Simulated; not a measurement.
# What HF and r²SCAN cost for AlSn2H4O

AlSn2H4O has 8 atoms, and is taken here with a charge of +1 and with spin multiplicity 1. A run at the r²SCAN-D4/def2-SVP level (104 basis functions) finished in 2.9 s, on 2 threads of an Arm Neoverse V1.

Neighbour distances include: Al–Sn 3.15 Å, Sn–O 2.30 to 2.39 Å, Al–O 1.68 Å, Sn–H 1.95 Å. No bond of normal length joins AlSn2H3O and H, which come within 2.25 Å. Single points, computed with an electronic-structure code. Each run used 2 threads of an Arm Neoverse V1.

| Method | Basis | Energy (hartree) | Wall time | Notes |
| --- | --- | --- | --- | --- |
| r²SCAN-D4 | def2-SVP (104 functions) | −748.34604 | 2.9 s | no search from other starts; core potential |
| HF | STO-3G (72 functions) | −12241.49172 | 2.0 s |  |

No cost ratio is given, since the runs differ in settings.

The r²SCAN-D4/def2-SVP run was launched with `dft run input.yaml --threads 2 --pin off --max-ram 4350MiB --events-out events.jsonl --progress --plain --runs-dir runs`.

Times are wall-clock times, each measured once on a shared host, where other jobs can slow it. The program was a development build of December 2026, and later builds may differ in speed. Unless noted, its times include a search for a lower state from other starts. Results belong to these settings; their convergence is not shown here.
